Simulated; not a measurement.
# What HF and r²SCAN cost for C4H5BrN2

C4H5BrN2 (SMILES Cn1nccc1Br) has 12 atoms, and is taken here as neutral and with spin multiplicity 1. A run at the r²SCAN-D4/def2-SVP level (141 basis functions) finished in 3.3 s, on 2 threads of an Intel Xeon at 2.7 GHz. Every run below took under ten seconds.

Neighbour distances include: C–Br 1.87 Å, N–N 1.33 Å, C–N 1.32 to 1.43 Å, C–C 1.38 to 1.40 Å. Single points, computed with an electronic-structure code. Hardware for each run: 2 threads of an Intel Xeon at 2.7 GHz.
- r²SCAN-D4 (def2-SVP, 141 functions; no search from other starts): 3.3 s; energy −2838.40479 hartree, HOMO–LUMO gap 5.48 eV
- HF (STO-3G, 53 functions): 0.69 s; energy −2804.64759 hartree

No ratio is drawn from the two times, since the runs differ in settings.

The r²SCAN-D4/def2-SVP run was launched with `dft run input.yaml --threads 2 --pin off --max-ram 5220MiB --events-out events.jsonl --progress --plain --runs-dir runs`.

Times are wall-clock times, each measured once on a shared host, where other jobs can slow it. The program was a development build of December 2026, and later builds may differ in speed. Unless noted, its times include a search for a lower state from other starts. The results hold for the settings shown, and need not be converged.
